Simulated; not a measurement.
# What PBEsol and HSE06 cost for Mg32HO31

The system is a supercell of composition Mg32HO31. A run at the HSE06 level (64 atoms, 1×1×1 shifted k mesh) took 18 s, on one NVIDIA GB200 GPU and 8 threads of an Arm Neoverse V2. Every run below took under a minute.

Cell: 64 atoms, edges of 8.429 Å, angles of 90°, 9.36 Å³ per atom. Single point with forces, populations and analysis of states, run with an electronic-structure code. Settings: plane waves to 420 eV with PAW; a 1×1×1 shifted k mesh; spin-polarised; symmetry off. HSE06 took 18 s on one NVIDIA GB200 GPU and 8 threads of an Arm Neoverse V2. Result: gap 0.63 eV, largest force 0.237 eV/Å, net moment 1.00 μB.

At one k point in this cell, the results of HSE06 may be off.

Starting cell: 64 atoms, edges of 8.429 Å, angles of 90°, 9.36 Å³ per atom. Its atoms' positions may differ from those above. Relaxation of the atoms, computed with an electronic-structure code. Further output: populations. Settings: plane waves to 420 eV with PAW; a 1×1×1 shifted k mesh; spin-polarised; symmetry off. PBEsol took 4.1 s on one NVIDIA GB200 GPU and 8 threads of an Arm Neoverse V2. Result: gap 0.16 eV, net moment 1.00 μB.

The HSE06 run was launched with `dft run in.yaml --threads 8 --pin off --max-ram 118750MiB --runs-dir r --events-out ev --progress --plain --backend cuda --devices 0, --max-vram 170GiB`.

Each time is the wall time of a single run on a shared host, where other jobs can slow it. Other jobs may have used the GPU too. The times of the program are those of a development build of December 2026. With spin, its times can include a search for a lower state. Gaps lie between the cell's highest filled and lowest empty level on the k mesh. The 1×1×1 mesh is coarse, and a denser one would cost more. Results belong to these settings; their convergence is not shown here.
